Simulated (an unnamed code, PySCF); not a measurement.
# The cost of calculations on CH2Cl

CH2Cl (SMILES [CH2-]Cl) has 4 atoms, and is taken here with a charge of −1 and with spin multiplicity 1. A run at the CCSD(T)/def2-QZVPPD level (202 basis functions) took 4.8 s in the unnamed code, on 4 threads of an AMD EPYC 9R45 (Zen 5).

Neighbour distances: C–Cl 1.91 Å, C–H 1.11 Å. Single points, run with the unnamed code. Each one ran with 4 threads of an AMD EPYC 9R45 (Zen 5).

| Method | Basis | Energy (hartree) | Correlation energy (hartree) | Wall time | Notes |
| --- | --- | --- | --- | --- | --- |
| LDA | def2-TZVPPD | −497.62485 | – | 0.18 s |  |
| PBE-D4 | def2-TZVPPD | −499.25215 | – | 0.25 s |  |
| r²SCAN-D4 | def2-TZVPPD | −499.43453 | – | 0.47 s |  |
| B3LYP-D4 | def2-TZVPPD | −499.51784 | – | 0.31 s |  |
| PBE0-D4 | def2-SVPD (63 functions) | −499.09304 | – | 0.17 s |  |
| ωB97M-V | def2-TZVPPD | −499.44560 | – | 0.78 s |  |
| B2PLYP | def2-TZVPPD | −499.32382 | – | 0.47 s | 6 frozen orbitals |
| CCSD(T) | def2-TZVPPD | −498.91514 | −0.42862 | 0.95 s | 6 frozen orbitals |
| CCSD(T) | def2-QZVPPD (202 functions) | −498.95884 | −0.45798 | 4.8 s | 6 frozen orbitals |

No ratio to PBE-D4/def2-TZVPPD is drawn for the higher levels, because of different settings or a very short run.

Another geometry was used too. Neighbour distances: C–Cl 1.93 Å, C–H 1.12 Å. Single points, run with PySCF 2.14.0 (with in-house routines). Settings: ma-def2-TZVP (88 functions). Each run used 1 thread of an Arm Neoverse N1.

| Method | Energy (hartree) | Correlation energy (hartree) | HOMO–LUMO gap (eV) | Notes |
| --- | --- | --- | --- | --- |
| HF | −498.48606 | – | 7.67 | density fitting |
| M06-2X | −499.45428 | – | 4.81 | density fitting |
| MP2 | −498.85579 | −0.36966 | – | 6 frozen orbitals |
| CCSD(T) | −498.90263 | −0.41650 | – | 6 frozen orbitals |

No ratio to HF is drawn for M06-2X, MP2 or CCSD(T), since the runs differ in settings. MP2 gives 89 % of the correlation energy of CCSD(T).

The CCSD(T)/def2-QZVPPD run was launched with `dft run input.yaml --threads 4 --pin off --max-ram 10240MiB --backend cpu --events-out ev --progress --plain --runs-dir out`.

Times are wall-clock times, each measured once on a host shared with other jobs, which makes it rough. The unnamed code was a development build of December 2026, and later builds may differ in speed. Unless noted, its times include a search for a lower state from other starts. Results belong to these settings; their convergence is not shown here.
